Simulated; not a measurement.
# What PBE and PBE0 cost for AlBSi2H8O

AlBSi2H8O has 13 atoms, and is taken here as neutral and with spin multiplicity 1. A geometry optimisation at the PBE0-D4/STO-3G level (45 basis functions) needed 2.0 min, on 1 thread of an AMD EPYC 7R13 (Zen 3). Every run below took under five minutes.

Neighbour distances at the start include: Al–Si 2.36 to 2.83 Å, Si–O 1.68 Å, Al–O 1.90 Å, Al–B 2.00 Å. Geometry optimisations, run with an electronic-structure code.

| Method | Basis | Energy (hartree) | Dipole (D) | Wall time | Hardware | Notes |
| --- | --- | --- | --- | --- | --- | --- |
| PBE-D4 | def2-SVP (122 functions) | −925.41239 | 0.71 | 34 s | 4 threads, Arm Neoverse V1 |  |
| PBE0-D4 | STO-3G (45 functions) | −914.87927 | 0.46 | 2.0 min | 1 thread, AMD EPYC 7R13 (Zen 3) | unrestricted |

No cost ratio is given, since the runs differ in hardware and settings.

The PBE0-D4/STO-3G run was launched with `dft run input.yaml --threads 1 --pin off --max-ram 2048MiB --backend cpu --events-out ev --progress --plain --runs-dir out`.

Times are wall-clock times, each measured once on a host shared with other jobs, which makes it rough. The times of the program are those of a development build of December 2026. Unless noted, its times include a search for a lower state from other starts. Results belong to these settings; their convergence is not shown here.
